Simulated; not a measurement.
Al4P3: results and run times by method

Al4P3 has 7 atoms, and is taken here with a charge of +1 and with spin multiplicity 1. A run at the CCSD(T)/def2-TZVPP level (294 basis functions) needed 11 min, on 4 threads of an Arm Neoverse V2, building on an earlier run.

Neighbour distances: P–P 2.26 Å, Al–P 2.45 to 2.82 Å, Al–Al 2.79 Å. Single points, run with an electronic-structure code. Settings: no search from other starts. Hardware for each run: 4 threads of an Arm Neoverse V2.

Method     Basis                       Energy (hartree)  Correlation energy (hartree)  HOMO–LUMO gap (eV)  Wall time  Notes
PBE-D4     def2-TZVP (259 functions)   −1992.72477       –                             1.89                4.5 s      started from an earlier run; also forces
r²SCAN-D4  def2-TZVP (259 functions)   −1993.49787       –                             2.00                10 s       started from an earlier run
HF         STO-3G (63 functions)       −1966.62388       –                             9.53                0.25 s
B3LYP-D4   def2-TZVP (259 functions)   −1993.82664       –                             3.00                7.5 s      started from an earlier run
PBE0-D4    def2-TZVP (259 functions)   −1992.87166       –                             3.21                8.5 s      started from an earlier run
ωB97M-V    def2-TZVP (259 functions)   −1993.58408       –                             6.59                18 s       started from an earlier run
MP2        def2-TZVP (259 functions)   −1990.46713       −0.72132                      –                   6.0 s      35 frozen orbitals; started from an earlier run
CCSD(T)    def2-TZVPP (294 functions)  −1990.55521       −0.80880                      –                   11 min     35 frozen orbitals; started from an earlier run

No ratio to PBE-D4/def2-TZVP is drawn for the higher levels, since the runs differ in settings.

The CCSD(T)/def2-TZVPP run was launched with:
    dft run in.yaml --threads 4 --pin off --events-out ev --progress --plain --max-ram 4787MiB

Times are wall-clock times, each measured once on a host shared with other jobs, which makes it rough. The program was a development build of December 2026, and later builds may differ in speed. Results belong to these settings; their convergence is not shown here.
